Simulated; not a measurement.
Timings for C2H6InN: r²SCAN50 and B2GP-PLYP

C2H6InN has 10 atoms, and is taken here with a charge of +1 and with spin multiplicity 2. A run at the B2GP-PLYP/def2-SVPD level (140 basis functions) took 21 s, on 4 threads of an Arm Neoverse N1.

Neighbour distances include: In–N 2.55 Å, In–C 2.16 Å, C–N 1.27 Å, C–C 1.49 Å. Single points, run with an electronic-structure code. Settings: unrestricted. Each run used 4 threads of an Arm Neoverse N1.

Method     Basis                      Energy (hartree)  Wall time  Notes
r²SCAN50   STO-3G (48 functions)      −5817.78733       4.2 s      no search from other starts; also forces
B2GP-PLYP  def2-SVPD (140 functions)  −323.70846        21 s       7 frozen orbitals; core potential

No ratio is drawn from the two times, since the runs differ in settings.

The B2GP-PLYP/def2-SVPD run was launched with:
    dft run in.yaml --threads 4 --pin off --events-out ev --progress --plain --max-ram 10444MiB

Times are wall-clock times, each measured once on a host shared with other jobs, which makes it rough. The times of the program are those of a development build of December 2026. Unless noted, its times include a search for a lower state from other starts. Results belong to these settings; their convergence is not shown here.
